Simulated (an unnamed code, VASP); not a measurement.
# What PBE and G₀W₀@PBE cost for SnC3

The system is a crystal of composition SnC3. A run at the G₀W₀@PBE level (4 atoms, 4×4×4 k mesh) finished in 16 min in VASP, with 1 MPI rank on an Intel Xeon (Emerald Rapids).

Cell: 4 atoms, space group P-4m2, edges of 2.979, 2.979 and 4.644 Å, angles of 90°, 10.30 Å³ per atom. Single points, computed with VASP 6.6.1. Settings: no spin polarisation.

| Method | Basis | k mesh | Gap (eV) | Pressure (GPa) | Largest force (eV/Å) | Wall time | Hardware | Notes |
| --- | --- | --- | --- | --- | --- | --- | --- | --- |
| PBE | PAW (C, Sn_d), 520 eV | 4×4×4 | 0.32 | 2.6 | 0.331 | 16 s | 1 MPI rank, Intel Xeon Platinum 8481C (Sapphire Rapids) | also forces and stress |
| r²SCAN | PAW (C, Sn_d), 520 eV | 4×4×4 | 0.39 | 0.3 | 0.009 | 56 s | 1 MPI rank, Intel Xeon Platinum 8481C (Sapphire Rapids) | also forces, stress and fields on a grid |
| HSE06 | PAW (C, Sn_d), 520 eV | 4×4×4 | 1.16 | −3.9 | 0.016 | 21 min | 1 MPI rank, Intel Xeon Platinum 8481C (Sapphire Rapids) | also forces, stress and fields on a grid |
| PBE0 | PAW (C, Sn_d), 520 eV | 6×6×4 | 1.87 | −4.1 | 0.019 | 51 min | 1 MPI rank, Intel Xeon (Emerald Rapids) | also forces, stress and fields on a grid |
| G₀W₀@LDA | PAW (C_GW, Sn_d_GW), 500 eV | 4×4×4 | 0.84 | – | – | 9.8 min | 1 MPI rank, AMD EPYC (Zen 5) | 167 bands; screening to 140 eV; PRECFOCK = Fast |
| G₀W₀@PBE | PAW (C_GW, Sn_d_GW), 500 eV | 4×4×4 | 0.81 | – | – | 16 min | 1 MPI rank, Intel Xeon (Emerald Rapids) | 297 bands; screening to 200 eV; PRECFOCK = Fast |
| G₀W₀@r²SCAN | PAW (C_GW, Sn_d_GW), 500 eV | 4×4×4 | 0.85 | – | – | 7.0 min | 1 MPI rank, Intel Xeon 6975P-C (Granite Rapids) | 167 bands; screening to 140 eV; PRECFOCK = Fast |

With matching settings and hardware, HSE06 took about 23 times as long as r²SCAN. No ratio to r²SCAN is drawn for the other higher levels, since the runs differ in hardware and settings. The gap is 0.84 eV wider with HSE06 than with PBE. The 0.84 eV of G₀W₀@LDA is a quasiparticle gap; its starting point has 0.42 eV. The times of r²SCAN, HSE06 and PBE0 include a first step with PBE, which took 12 s, 14 s and 9.6 s. Of the 7.0 min for G₀W₀@r²SCAN, the GW step itself took 5.6 min.

The cell is the same as above. Single points, computed with the unnamed code. Settings: no spin polarisation.

| Method | Basis | k mesh | Gap (eV) | Pressure (GPa) | Largest force (eV/Å) | Notes |
| --- | --- | --- | --- | --- | --- | --- |
| PBE | PAW, 420 eV | 8×8×6 | 0.34 | 2.7 | 0.346 | also forces, stress and bands on a path |
| r²SCAN | PAW, 500 eV | 8×8×4 | 0.40 | 0.0 | 0.000 | also forces and stress |
| HSE06 | PAW, 420 eV | 4×4×4 | 1.15 | −4.0 | 0.035 | also forces and stress |
| G₀W₀@PBE | PAW, 420 eV | 4×4×4 | 0.77 | – | – | 284 empty bands; screening to 210 eV; contour deformation |

No ratio to PBE is drawn for r²SCAN, HSE06 or G₀W₀@PBE, since the runs differ in hardware or settings. The 0.77 eV of G₀W₀@PBE is a quasiparticle gap; its starting point has 0.32 eV.

Starting cell: 4 atoms, space group P-4m2, edges of 2.985, 2.985 and 4.671 Å, angles of 90°, 10.40 Å³ per atom. Relaxation of cell and atoms, computed with VASP 6.6.1. Settings: plane waves to 600 eV with PAW (C, Sn_d); an 8×8×6 k mesh; no spin polarisation. r²SCAN took 11 min with 1 MPI rank on an Intel Xeon Platinum 8259CL (Cascade Lake). Result: relaxed volume 10.32 Å³/atom, gap 0.40 eV.

The time of r²SCAN includes a first step with PBE, which took 58 s.

Each step of the G₀W₀@PBE (VASP) run was launched with `mpirun -np 1 vasp_std > vasp.out`.

Each time is the wall time of a single run on a shared host, where other jobs can slow it. The unnamed code was a development build of December 2026. Gaps are read on the k mesh, which can miss the band edges. The results hold for the settings shown, and need not be converged.
